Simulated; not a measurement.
# What PBE and PBE0 cost for C21H15N3

C21H15N3 has 39 atoms, and is taken here with a charge of −1 and with spin multiplicity 2. A run at the PBE0-D4/def2-TZVP level (834 basis functions) finished in 12 s, on one NVIDIA H100 GPU and 2 threads of an AMD EPYC 7R13 (Zen 3), building on an earlier run. Every run below took under a minute.

Neighbour distances: C–N 1.19 to 1.31 Å, C–C 1.40 to 1.46 Å, C–H 1.10 Å. No bond of normal length joins C2N3 and C19H15, which come within 2.60 Å. Single points, run with an electronic-structure code. Settings: def2-TZVP (834 functions); unrestricted; no search from other starts; density fitting; started from an earlier run. Each run used one NVIDIA H100 GPU and 2 threads of an AMD EPYC 7R13 (Zen 3).
- PBE-D4: 11 s; energy −972.72087 hartree
- PBE0-D4: 12 s; energy −972.76580 hartree

No cost ratio is given, because of a start from an earlier run.

The PBE0-D4 run was launched with `dft run in.yaml --threads 2 --pin off --events-out ev --progress --plain --max-ram 32768MiB --backend cuda --devices 0, --max-vram 18GiB`.

Times are wall-clock times, each measured once on a shared host, where other jobs can slow it. Other jobs may have used the GPU too. The program was a development build of December 2026, and later builds may differ in speed. Results belong to these settings; their convergence is not shown here.
